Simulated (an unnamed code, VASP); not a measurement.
# The cost of calculations on AgO2

The system is a crystal of composition AgO2. A relaxation of cell and atoms at the r²SCAN level (3 atoms, 8×8×6 k mesh) took 13 min in VASP, with 1 MPI rank on an Intel Xeon 6975P-C (Granite Rapids).

Starting cell: 3 atoms, space group C2/m, edges of 3.232, 3.232 and 3.999 Å, angles of 90°, 90° and 60.2°, 12.08 Å³ per atom. Relaxation of cell and atoms, computed with VASP 6.6.1. Settings: plane waves to 600 eV with PAW (Ag, O); an 8×8×6 k mesh; no spin polarisation. r²SCAN took 13 min with 1 MPI rank on an Intel Xeon 6975P-C (Granite Rapids). Result: relaxed volume 11.40 Å³/atom, no gap.

The time of r²SCAN includes a first step with PBE, which took 28 s.

Starting cell: 6 atoms, space group P-1, edges of 3.542, 3.649 and 6.672 Å, angles of 81.5°, 86.8° and 62.4°, 12.59 Å³ per atom. Relaxation of cell and atoms, computed with the unnamed code. Settings: plane waves to 420 eV with PAW; a 5×5×3 k mesh; no spin polarisation; PBE. Result: relaxed volume 13.61 Å³/atom, no gap.

Each step of the r²SCAN run was launched with `mpirun -np 1 vasp_std > vasp.out`.

Each time is the wall time of a single run on a host shared with other jobs, which makes it rough. The unnamed code was a development build of December 2026. Results belong to these settings; their convergence is not shown here.
